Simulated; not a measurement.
# GaPNHO: results and run times by method

GaPNHO (SMILES O=P[NH][Ga]) has 5 atoms, and is taken here as neutral and with spin multiplicity 1. A run at the CCSD(T)/def2-TZVP level (153 basis functions) needed 39 s, on 2 threads of an Arm Neoverse V1.

Neighbour distances: Ga–N 1.94 Å, P–O 1.49 Å, P–N 1.68 Å, N–H 1.03 Å. Single points, run with an electronic-structure code. Each run used 2 threads of an Arm Neoverse V1.
- PBE0 (def2-TZVPD, 183 functions; also forces): 5.7 s; energy −2396.38351 hartree, HOMO–LUMO gap 4.93 eV, dipole 4.57 D
- CCSD(T) (def2-TZVP, 153 functions; 16 frozen orbitals): 39 s; energy −2394.82354 hartree, correlation energy −0.81974 hartree

No cost ratio is given, since the runs differ in settings.

Another geometry was used too. Neighbour distances: Ga–N 1.99 Å, P–O 1.47 Å, P–N 1.66 Å, N–H 1.02 Å. Single point, computed with an electronic-structure code. Settings: def2-SVP (83 functions); no search from other starts. r²SCAN-D4 took 1.4 s on 2 threads of an Arm Neoverse V1. Result: energy −2396.26360 hartree.

The CCSD(T)/def2-TZVP run was launched with `dft run input.yaml --threads 2 --pin off --max-ram 4350MiB --events-out events.jsonl --progress --plain --runs-dir runs`.

Times are wall-clock times, each measured once on a shared host, where other jobs can slow it. The times of the program are those of a development build of December 2026. Unless noted, its times include a search for a lower state from other starts. Results belong to these settings; their convergence is not shown here.
